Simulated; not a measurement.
# How long does CCSD(T) take for CH7FO2Si2?

CH7FO2Si2 (SMILES CO[SiH2][SiH](O)F) has 13 atoms, and is taken here as neutral and with spin multiplicity 1. A run at the CCSD(T)/def2-TZVPP level (306 basis functions) took 9.0 s, on one NVIDIA H100 GPU and 2 threads of an AMD EPYC 7R13 (Zen 3).

Neighbour distances include: Si–Si 2.34 Å, Si–F 1.60 Å, Si–O 1.64 to 1.65 Å, C–O 1.41 Å. Single points, computed with an electronic-structure code. Each one ran with one NVIDIA H100 GPU and 2 threads of an AMD EPYC 7R13 (Zen 3).

| Method | Basis | Energy (hartree) | Correlation energy (hartree) | HOMO–LUMO gap (eV) | Dipole (D) | Wall time | Notes |
| --- | --- | --- | --- | --- | --- | --- | --- |
| PBE-D4 | def2-TZVPP (306 functions) | −871.27431 | – | 5.34 | 1.16 | 3.3 s | also forces |
| r²SCAN-D4 | def2-TZVPP (306 functions) | −871.69359 | – | 6.00 | 1.20 | 4.3 s | also forces |
| B3LYP-D4 | def2-TZVPP (306 functions) | −871.94883 | – | 7.19 | 1.27 | 4.9 s | also forces |
| PBE0-D4 | def2-TZVPP (306 functions) | −871.33942 | – | 7.57 | – | 3.8 s |  |
| ωB97X-V | def2-TZVPP (306 functions) | −871.69741 | – | 11.94 | – | 6.0 s |  |
| B2PLYP | def2-TZVPP (306 functions) | −871.45842 | – | – | – | 6.5 s | 14 frozen orbitals |
| MP2 | def2-QZVPP (578 functions) | −870.54369 | −1.23196 | – | – | 5.0 s | 14 frozen orbitals |
| CCSD(T) | def2-TZVPP (306 functions) | −870.50165 | −1.22286 | – | – | 9.0 s | 14 frozen orbitals |

No ratio to PBE-D4/def2-TZVPP is drawn for the higher levels, because of different settings or a GPU on a shared host.

The CCSD(T)/def2-TZVPP run was launched with `dft run in.yaml --threads 2 --pin off --events-out ev --progress --plain --max-ram 22528MiB --backend cuda --devices 0, --max-vram 18GiB`.

Each time is the wall time of a single run on a host shared with other jobs, which makes it rough. Other jobs may have used the GPU too. The program was a development build of December 2026, and later builds may differ in speed. Unless noted, its times include a search for a lower state from other starts. The results hold for the settings shown, and need not be converged.
